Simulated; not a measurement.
# What PBE and MP2 cost for C10H18O3Si

C10H18O3Si (SMILES O[Si](O)(O)C12CC3CC(CC(C3)C1)C2) has 32 atoms, and is taken here as neutral and with spin multiplicity 1. A run at the MP2/def2-SVP level (290 basis functions) needed 11 s, on 6 threads of an Intel Xeon at 2.7 GHz, building on an earlier run. Every run below took under a minute.

Neighbour distances include: Si–O 1.68 Å, Si–C 1.88 Å, C–C 1.54 to 1.55 Å, O–H 0.97 Å. Single points, computed with an electronic-structure code. Settings: no search from other starts. Each one ran with 6 threads of an Intel Xeon at 2.7 GHz.
- PBE-D4 (def2-SVP, 290 functions; started from an earlier run): 4.7 s; energy −905.82450 hartree, HOMO–LUMO gap 5.85 eV
- r²SCAN-D4 (def2-TZVP, 548 functions; started from an earlier run; also forces): 23 s; energy −907.15638 hartree, HOMO–LUMO gap 6.24 eV, dipole 1.22 D
- HF (STO-3G, 92 functions): 1.3 s; energy −891.87330 hartree, HOMO–LUMO gap 20.08 eV
- PBE0-D4 (def2-SVP, 290 functions; started from an earlier run): 9.5 s; energy −905.92638 hartree, HOMO–LUMO gap 8.08 eV
- MP2 (def2-SVP, 290 functions; 18 frozen orbitals; started from an earlier run): 11 s; energy −904.36912 hartree, correlation energy −2.05607 hartree

No ratio to PBE-D4/def2-SVP is drawn for r²SCAN-D4/def2-TZVP, PBE0-D4/def2-SVP or MP2/def2-SVP, because of different settings or a start from an earlier run.

The MP2/def2-SVP run was launched with `dft run in.yaml --threads 6 --pin off --events-out ev --progress --plain --max-ram 7833MiB`.

Times are wall-clock times, each measured once on a shared host, where other jobs can slow it. The times of the program are those of a development build of December 2026. The results hold for the settings shown, and need not be converged.
